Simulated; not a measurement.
# BSiPH4F at 2 levels of theory: results, times and hardware

BSiPH4F (SMILES F[SiH+]BP) has 8 atoms, and is taken here with a charge of +1 and with spin multiplicity 1. A run at the r²SCAN-D4/def2-SVP level (84 basis functions) needed 0.68 s, on 2 threads of an Intel Xeon 6975P-C (Granite Rapids).

Neighbour distances include: Si–F 1.60 Å, B–P 1.76 Å, B–Si 1.92 Å, P–H 1.38 Å. Single points, computed with an electronic-structure code. Each run used 2 threads of an Intel Xeon 6975P-C (Granite Rapids).
- r²SCAN-D4 (def2-SVP, 84 functions; no search from other starts): 0.68 s; energy −757.24946 hartree, HOMO–LUMO gap 2.66 eV
- HF (STO-3G, 32 functions): 0.10 s; energy −747.04189 hartree

No ratio is drawn from the two times, since the runs differ in settings.

The r²SCAN-D4/def2-SVP run was launched with `dft run input.yaml --threads 2 --pin off --max-ram 4350MiB --events-out events.jsonl --progress --plain --runs-dir runs`.

Times are wall-clock times, each measured once on a shared host, where other jobs can slow it. The program was a development build of December 2026, and later builds may differ in speed. Unless noted, its times include a search for a lower state from other starts. Results belong to these settings; their convergence is not shown here.
